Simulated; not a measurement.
# The cost of calculations on C2H8FNOSi

C2H8FNOSi has 14 atoms, and is taken here with a charge of +1 and with spin multiplicity 2. A run at the CCSD(T)/def2-TZVPP level (309 basis functions) needed 30 s, on one NVIDIA H100 GPU and 2 threads of an AMD EPYC 7R13 (Zen 3).

Neighbour distances include: Si–F 1.60 Å, Si–O 1.63 Å, Si–N 1.68 Å, C–O 1.41 Å. Single points, computed with an electronic-structure code. Settings: unrestricted. Each one ran with one NVIDIA H100 GPU and 2 threads of an AMD EPYC 7R13 (Zen 3).

| Method | Basis | Energy (hartree) | Correlation energy (hartree) | Wall time | Notes |
| --- | --- | --- | --- | --- | --- |
| PBE-D4 | def2-TZVPP (309 functions) | −599.78215 | – | 8.5 s |  |
| r²SCAN-D4 | def2-TZVPP (309 functions) | −600.09853 | – | 6.5 s |  |
| B3LYP-D4 | def2-TZVPP (309 functions) | −600.31611 | – | 8.0 s |  |
| PBE0-D4 | def2-TZVPP (309 functions) | −599.81784 | – | 6.5 s |  |
| ωB97M-V | def2-TZVPP (309 functions) | −600.13261 | – | 6.5 s |  |
| B2PLYP | def2-TZVPP (309 functions) | −599.93130 | – | 4.0 s | 10 frozen orbitals |
| MP2 | def2-QZVPP (595 functions) | −599.28484 | −1.19752 | 10 s | 10 frozen orbitals |
| CCSD(T) | def2-TZVPP (309 functions) | −599.26478 | −1.20237 | 30 s | 10 frozen orbitals |

No ratio to PBE-D4/def2-TZVPP is drawn for the higher levels, because of different settings or searches for a lower state.

The CCSD(T)/def2-TZVPP run was launched with `dft run in.yaml --threads 2 --pin off --events-out ev --progress --plain --max-ram 32768MiB --backend cuda --devices 0, --max-vram 18GiB`.

Each time is the wall time of a single run on a host shared with other jobs, which makes it rough. Other jobs may have used the GPU too. The program was a development build of December 2026, and later builds may differ in speed. Unless noted, its times include a search for a lower state from other starts. The results hold for the settings shown, and need not be converged.
